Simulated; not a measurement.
# BHSeO at 6 levels of theory: results, times and hardware

BHSeO has 4 atoms, and is taken here as neutral and with spin multiplicity 1. A run at the CCSD(T)/def2-TZVPP level (124 basis functions) took 8.5 s, on 2 threads of an Arm Neoverse V1. Every run below took under ten seconds.

Neighbour distances: B–Se 1.75 Å, B–O 1.31 Å, O–H 0.96 Å. Single points, computed with an electronic-structure code. Settings: def2-TZVPP (124 functions). Hardware for each run: 2 threads of an Arm Neoverse V1.

| Method | Energy (hartree) | Correlation energy (hartree) | HOMO–LUMO gap (eV) | Wall time | Notes |
| --- | --- | --- | --- | --- | --- |
| PBE-D4 | −2501.85989 | – | – | 1.5 s |  |
| r²SCAN-D4 | −2502.27280 | – | – | 3.2 s |  |
| B3LYP-D4 | −2502.37939 | – | – | 2.6 s |  |
| PBE0-D4 | −2501.93732 | – | 6.74 | 2.6 s |  |
| ωB97M-V | −2502.17068 | – | – | 7.0 s |  |
| CCSD(T) | −2500.70601 | −0.62051 | – | 8.5 s | 11 frozen orbitals |

At the same numerical settings on the same kind of machine, r²SCAN-D4 took about 2.1 times as long as PBE-D4, ωB97M-V about 4.7 times and CCSD(T) about 5.6 times.

The CCSD(T) run was launched with `dft run in.yaml --threads 2 --pin off --events-out ev --progress --plain --max-ram 4352MiB`.

Each time is the wall time of a single run on a shared host, where other jobs can slow it. The times of the program are those of a development build of December 2026. Unless noted, its times include a search for a lower state from other starts. Results belong to these settings; their convergence is not shown here.
